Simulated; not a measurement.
CH6N2O2Si at 11 levels of theory: results, times and hardware

CH6N2O2Si has 12 atoms, and is taken here as neutral and with spin multiplicity 1. A run at the CCSD(T)/def2-TZVPP level (281 basis functions) needed 3.3 min, on 4 threads of an Intel Xeon at 2.8 GHz.

Neighbour distances include: Si–O 1.64 to 1.66 Å, Si–N 1.69 to 1.72 Å, Si–C 2.21 Å, C–O 1.44 Å. Single points, computed with an electronic-structure code. Each one ran with 4 threads of an Intel Xeon at 2.8 GHz.

Method     Basis                       Energy (hartree)  Correlation energy (hartree)  HOMO–LUMO gap (eV)  Dipole (D)  Wall time  Notes
LDA        def2-TZVPP (281 functions)  −587.95705        –                             5.32                –           1.7 s
revPBE-D4  def2-TZVPP (281 functions)  −591.30632        –                             5.34                –           2.4 s
B97M-V     def2-TZVPP (281 functions)  −591.30513        –                             5.95                –           9.0 s
r²SCAN-D4  def2-TZVPP (281 functions)  −591.26442        –                             6.31                1.82        4.6 s      also forces
HSE06-D4   def2-TZVPP (281 functions)  −590.97488        –                             6.86                –           4.0 s
LC-ωPBE    def2-TZVPP (281 functions)  −591.17517        –                             12.59               –           3.2 s
PBE0-D4    def2-TZVPP (281 functions)  −590.99622        –                             7.63                –           3.6 s
B2PLYP     def2-TZVPP (281 functions)  −591.10934        –                             –                   –           6.5 s      10 frozen orbitals
MP2        def2-QZVPP (535 functions)  −590.49181        −1.26089                      –                   –           27 s       10 frozen orbitals
RPA@PBE    def2-TZVPP (281 functions)  −590.96539        −1.82838                      –                   –           6.5 s      10 frozen orbitals
CCSD(T)    def2-TZVPP (281 functions)  −590.45036        −1.24368                      –                   –           3.3 min    10 frozen orbitals

With matching settings and hardware, B2PLYP/def2-TZVPP took about 3.9 times as long as LDA/def2-TZVPP, RPA@PBE/def2-TZVPP about 3.9 times and CCSD(T)/def2-TZVPP about 120 times. No ratio to LDA/def2-TZVPP is drawn for r²SCAN-D4/def2-TZVPP or MP2/def2-QZVPP, since the runs differ in settings.

The CCSD(T)/def2-TZVPP run was launched with:
    dft run in.yaml --threads 4 --pin off --events-out ev --progress --plain --max-ram 10444MiB

Times are wall-clock times, each measured once on a host shared with other jobs, which makes it rough. The times of the program are those of a development build of December 2026. Unless noted, its times include a search for a lower state from other starts. Results belong to these settings; their convergence is not shown here.
